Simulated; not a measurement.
# Timings for C51H23F3OS12: PBE, HSE06 and more

C51H23F3OS12 has 90 atoms, and is taken here with a charge of +1 and with spin multiplicity 2. A run at the HSE06-D4/def2-SVP level (1101 basis functions) took 31 s, on one NVIDIA H100 GPU and 11 threads of an AMD EPYC 7R13 (Zen 3), building on an earlier run. Every run below took under a minute.

Neighbour distances include: C–S 1.74 to 1.77 Å, C–F 1.32 to 1.36 Å, C–O 1.36 to 1.42 Å, C–C 1.36 to 1.46 Å. Single points, run with an electronic-structure code. Settings: def2-SVP (1101 functions); unrestricted; no search from other starts; density fitting. Each one ran with one NVIDIA H100 GPU and 11 threads of an AMD EPYC 7R13 (Zen 3).
- PBE-D4 (started from an earlier run): 11 s; energy −7102.36120 hartree
- HSE06-D4 (started from an earlier run): 31 s; energy −7102.59106 hartree
- PBE0-D4: 26 s; energy −7102.79622 hartree

No ratio to PBE-D4 is drawn for HSE06-D4 or PBE0-D4, because of different settings or a start from an earlier run.

The HSE06-D4 run was launched with `dft run in.yaml --threads 11 --pin off --events-out ev --progress --plain --max-ram 174080MiB --backend cuda --devices 0, --max-vram 75GiB`.

Times are wall-clock times, each measured once on a shared host, where other jobs can slow it. The program was a development build of December 2026, and later builds may differ in speed. Results belong to these settings; their convergence is not shown here.
